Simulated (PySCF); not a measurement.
# The cost of calculations on C3H6BF3

C3H6BF3 (SMILES CB(C)C(F)(F)F) has 13 atoms, and is taken here as neutral and with spin multiplicity 1. An NMR calculation at the B3LYP/pcSseg-1 level (149 basis functions) took 9.1 s in PySCF, on 1 thread of an Arm Neoverse V2.

Neighbour distances: C–F 1.34 to 1.35 Å, B–C 1.56 to 1.61 Å, C–H 1.10 to 1.11 Å. NMR calculations, computed with PySCF 2.14.0 (with in-house routines). Settings: pcSseg-1 (149 functions); density fitting. Hardware for each run: 1 thread of an Arm Neoverse V2.
- B3LYP: 9.1 s; mean C shielding 126.1 ppm, mean H shielding 30.27 ppm, HOMO–LUMO gap 7.31 eV
- PBE0 (also field gradients and fields on a grid): 14 s; mean C shielding 131.7 ppm, mean H shielding 30.12 ppm, HOMO–LUMO gap 7.73 eV

No ratio is drawn from the two times, since the runs differ in settings.

Each time is the wall time of a single run on a host shared with other jobs, which makes it rough. The results hold for the settings shown, and need not be converged.
